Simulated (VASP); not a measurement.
# The cost of calculations on BiAs

The system is a crystal of composition BiAs. A run at the r²SCAN level (2 atoms, 10×10×10 k mesh) needed 5.0 min in VASP, with 1 MPI rank on an AMD EPYC (Zen 3). Every run below took under ten minutes.

Cell: 2 atoms, space group F-43m, edges of 4.742 Å, angles of 60°, 37.69 Å³ per atom. Single points, computed with VASP 6.6.1. Settings: a 10×10×10 k mesh; no spin polarisation.
- LDA (plane waves to 520 eV with PAW (As, Bi_d)): 67 s with 1 MPI rank on an Intel Xeon (Emerald Rapids); no gap, pressure −2.8 GPa
- PBE (plane waves to 520 eV with PAW (As, Bi_d)): 85 s with 1 MPI rank on an Intel Xeon (Emerald Rapids); no gap, pressure 0.0 GPa
- r²SCAN (plane waves to 550 eV with PAW (As, Bi_d); also fields on a grid): 5.0 min with 1 MPI rank on an AMD EPYC (Zen 3); no gap, pressure −0.9 GPa

No ratio to PBE is drawn for r²SCAN, since the runs differ in hardware and settings. The time of r²SCAN includes a first step with PBE, which took 76 s.

Each step of the r²SCAN run was launched with `mpirun -np 1 vasp_std > vasp.out`.

Times are wall-clock times, each measured once on a host shared with other jobs, which makes it rough. Results belong to these settings; their convergence is not shown here.
